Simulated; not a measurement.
# Timings for Eu2AuSi3: PBE and r²SCAN

The system is a periodic cell of composition Eu2AuSi3. A run at the r²SCAN level (24 atoms, 3×3×3 k mesh) needed 54 s, on 8 threads of an Intel Xeon 6975P-C (Granite Rapids). Every run below took under a minute.

Cell: 24 atoms, space group P-6m2, edges of 8.332, 8.332 and 8.827 Å, angles of 90°, 90° and 120°, 22.11 Å³ per atom. Single point with forces, stress, populations and fields on a grid, run with an electronic-structure code. Settings: plane waves to 500 eV with PAW; a 3×3×3 k mesh; spin-polarised. r²SCAN took 54 s on 8 threads of an Intel Xeon 6975P-C (Granite Rapids). Result: no gap, pressure 0.1 GPa, largest force 0.134 eV/Å, net moment 54.08 μB.

Another cell: 24 atoms, space group P-6m2, edges of 8.372, 8.372 and 8.739 Å, angles of 90°, 90° and 120°, 22.10 Å³ per atom. Single point with forces, stress and populations, computed with an electronic-structure code. Settings: plane waves to 420 eV with PAW; a 3×3×3 k mesh; spin-polarised. PBE took 22 s on 8 threads of an Intel Xeon 6975P-C (Granite Rapids). Result: no gap, pressure 0.1 GPa, largest force 0.169 eV/Å, net moment 53.78 μB.

The r²SCAN run was launched with `dft run input.yaml --threads 8 --pin off --max-ram 14336MiB --backend cpu --events-out ev --progress --plain --runs-dir out`.

Each time is the wall time of a single run on a host shared with other jobs, which makes it rough. The program was a development build of December 2026, and later builds may differ in speed. Some runs may not have reached the lowest state. The results hold for the settings shown, and need not be converged.
